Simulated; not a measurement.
# The cost of calculations on CH2NaO

CH2NaO (SMILES [O-][CH2][Na]) has 5 atoms, and is taken here with a charge of −1 and with spin multiplicity 1. A geometry optimisation at the PBE0-D4/def2-TZVPD level (130 basis functions) needed 61 s, on 2 threads of an Intel Xeon Platinum 8259CL (Cascade Lake). Every run below took under five minutes.

Neighbour distances at the start: Na–C 2.87 Å, C–O 1.31 Å, C–H 1.13 Å. Geometry optimisations, computed with an electronic-structure code.

| Method | Basis | Energy (hartree) | Wall time | Hardware | Notes |
| --- | --- | --- | --- | --- | --- |
| PBE-D4 | 6-31G* (53 functions) | −276.54901 | 37 s | 1 thread, Intel Xeon Platinum 8488C (Sapphire Rapids) | unrestricted |
| PBE0-D4 | def2-TZVPD (130 functions) | −276.62572 | 61 s | 2 threads, Intel Xeon Platinum 8259CL (Cascade Lake) |  |

No cost ratio is given, since the runs differ in hardware and settings.

The PBE0-D4/def2-TZVPD run was launched with `dft run in.yaml --threads 2 --pin off --events-out ev --progress --plain --max-ram 4352MiB`.

Each time is the wall time of a single run on a shared host, where other jobs can slow it. The program was a development build of December 2026, and later builds may differ in speed. Unless noted, its times include a search for a lower state from other starts. Results belong to these settings; their convergence is not shown here.
